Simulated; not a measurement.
# Au6O2: results and run times by method

Au6O2 has 8 atoms, and is taken here with a charge of −1 and with spin multiplicity 2. A run at the PBE0-D4/def2-SVP level (220 basis functions) needed 47 s, on 4 threads of an Intel Xeon Platinum 8259CL (Cascade Lake). Every run below took under a minute.

Neighbour distances: Au–Au 2.62 to 3.07 Å, Au–O 1.92 to 2.01 Å. Single points, run with an electronic-structure code. Settings: def2-SVP (220 functions); unrestricted; no search from other starts; core potential. Each one ran with 4 threads of an Intel Xeon Platinum 8259CL (Cascade Lake).

| Method | Energy (hartree) | Wall time | Notes |
| --- | --- | --- | --- |
| PBE-D4 | −965.06313 | 21 s | started from an earlier run |
| revPBE-D4 | −965.42725 | 18 s | started from an earlier run |
| PBE0-D4 | −964.71891 | 47 s |  |

No ratio to PBE-D4 is drawn for PBE0-D4, since the runs differ in settings.

The PBE0-D4 run was launched with `dft run in.yaml --threads 4 --pin off --events-out ev --progress --plain --max-ram 4787MiB`.

Times are wall-clock times, each measured once on a host shared with other jobs, which makes it rough. The program was a development build of December 2026, and later builds may differ in speed. Results belong to these settings; their convergence is not shown here.
